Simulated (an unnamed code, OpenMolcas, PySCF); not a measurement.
# The cost of calculations on C2H5O

C2H5O (SMILES C[CH]O) has 8 atoms, and is taken here as neutral and with spin multiplicity 2. A run at the MP2/def2-QZVPP level (318 basis functions) needed 8.0 s in the unnamed code, on 4 threads of an Arm Neoverse V2.

Neighbour distances: C–O 1.37 Å, C–C 1.47 Å, O–H 0.96 Å, C–H 1.09 to 1.10 Å. Single points, computed with the unnamed code. Settings: unrestricted. Each one ran with 4 threads of an Arm Neoverse V2.

| Method | Basis | Energy (hartree) | Correlation energy (hartree) | Wall time | Notes |
| --- | --- | --- | --- | --- | --- |
| LDA | def2-TZVPP | −153.14823 | – | 0.67 s |  |
| PBE-D4 | def2-TZVPP | −154.25898 | – | 1.8 s |  |
| r²SCAN-D4 | def2-TZVPP | −154.36235 | – | 2.5 s |  |
| B3LYP-D4 | def2-TZVPP | −154.45930 | – | 1.6 s |  |
| PBE0-D4 | def2-SVP (67 functions) | −154.09117 | – | 0.62 s |  |
| ωB97M-V | def2-TZVPP | −154.37297 | – | 4.8 s |  |
| B2PLYP | def2-TZVPP | −154.31989 | – | 2.5 s | 3 frozen orbitals |
| MP2 | def2-QZVPP (318 functions) | −154.13699 | −0.60439 | 8.0 s | 3 frozen orbitals |
| CCSD(T) | def2-TZVPP | −154.13918 | −0.61417 | 52 s | 3 frozen orbitals |

No ratio to PBE-D4/def2-TZVPP is drawn for the higher levels, because of different settings or searches for a lower state.

Another geometry was used too. Neighbour distances: C–O 1.38 Å, C–C 1.48 Å, O–H 0.96 Å, C–H 1.07 to 1.09 Å. Single points with forces, computed with OpenMolcas 26.06. Settings: unrestricted. Each one ran with 1 thread of an AMD EPYC 7R43 (Zen 3).

| Method | Basis | Energy (hartree) | Dipole (D) |
| --- | --- | --- | --- |
| BP86 | cc-pVDZ (67 functions) | −154.37995 | 1.27 |
| HF | def2-SVP (67 functions) | −153.33885 | 1.60 |
| PBE0 | def2-SVP (67 functions) | −154.08548 | 1.39 |

Another geometry was used too. Neighbour distances: C–O 1.26 Å, C–C 1.45 Å, O–H 0.98 Å, C–H 1.10 to 1.11 Å. Single points, run with PySCF 2.14.0 (with in-house routines). Settings: ma-def2-TZVP (135 functions); unrestricted; density fitting. Each one ran with 1 thread of an Arm Neoverse V2.

| Method | Energy (hartree) | Dipole (D) |
| --- | --- | --- |
| BP86-D3(BJ) | −154.43133 | 1.55 |
| TPSS-D3(BJ) | −154.45201 | 1.54 |
| PBE0-D3(BJ) | −154.25169 | 1.58 |

The MP2/def2-QZVPP run was launched with `dft run input.yaml --threads 4 --pin off --max-ram 10240MiB --backend cpu --events-out ev --progress --plain --runs-dir out`.

Each time is the wall time of a single run on a host shared with other jobs, which makes it rough. The times of the unnamed code are those of a development build of December 2026. Unless noted, its times include a search for a lower state from other starts. Results belong to these settings; their convergence is not shown here.
